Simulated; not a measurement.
# What PBE and CCSD(T) cost for CH4BOSi

CH4BOSi has 8 atoms, and is taken here with a charge of +1 and with spin multiplicity 1. A run at the CCSD(T)/def2-TZVPP level (191 basis functions) took 31 s, on 2 threads of an Arm Neoverse V2.

Neighbour distances include: Si–O 1.89 Å, Si–C 1.85 Å, B–O 1.22 Å, C–H 1.09 to 1.10 Å. Single points, run with an electronic-structure code. Settings: def2-TZVPP (191 functions). Hardware for each run: 2 threads of an Arm Neoverse V2.

| Method | Energy (hartree) | Correlation energy (hartree) | HOMO–LUMO gap (eV) | Wall time | Notes |
| --- | --- | --- | --- | --- | --- |
| PBE-D4 | −429.56241 | – | – | 1.6 s |  |
| r²SCAN-D4 | −429.77453 | – | – | 2.9 s |  |
| B3LYP-D4 | −429.92656 | – | – | 2.2 s |  |
| PBE0-D4 | −429.59732 | – | 4.46 | 2.1 s |  |
| ωB97M-V | −429.81953 | – | – | 7.0 s |  |
| CCSD(T) | −429.15591 | −0.63156 | – | 31 s | 8 frozen orbitals |

On like hardware and at like settings, r²SCAN-D4 took about 1.9 times as long as PBE-D4, ωB97M-V about 4.5 times and CCSD(T) about 20 times.

The CCSD(T) run was launched with `dft run in.yaml --threads 2 --pin off --events-out ev --progress --plain --max-ram 4352MiB`.

Each time is the wall time of a single run on a shared host, where other jobs can slow it. The program was a development build of December 2026, and later builds may differ in speed. Unless noted, its times include a search for a lower state from other starts. The results hold for the settings shown, and need not be converged.
